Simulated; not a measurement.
# TaO2 at 6 levels of theory: results, times and hardware

TaO2 has 3 atoms, and is taken here as neutral and with spin multiplicity 6, which need not be its ground state. A run at the B2PLYP/def2-TZVP level (102 basis functions) took 20 s, on 1 thread of an AMD EPYC 7R13 (Zen 3). Every run below took under five minutes.

Neighbour distances: Ta–O 1.79 Å. Single points, run with an electronic-structure code. Settings: def2-TZVP (102 functions); unrestricted; core potential. Each run used 1 thread of an AMD EPYC 7R13 (Zen 3).
- PBE: 13 s; energy −207.21967 hartree
- r²SCAN: 49 s; energy −207.29567 hartree
- B3LYP: 17 s; energy −207.33833 hartree
- PBE0: 18 s; energy −207.15138 hartree
- ωB97M-V: 64 s; energy −207.18264 hartree
- B2PLYP (6 frozen orbitals): 20 s; energy −207.02875 hartree

No ratio to PBE is drawn for the higher levels, because of searches for a lower state.

The B2PLYP run was launched with `dft run in.yaml --threads 1 --pin off --events-out ev --progress --plain --max-ram 8192MiB --backend cpu`.

Each time is the wall time of a single run on a host shared with other jobs, which makes it rough. The times of the program are those of a development build of December 2026. Unless noted, its times include a search for a lower state from other starts. Results belong to these settings; their convergence is not shown here.
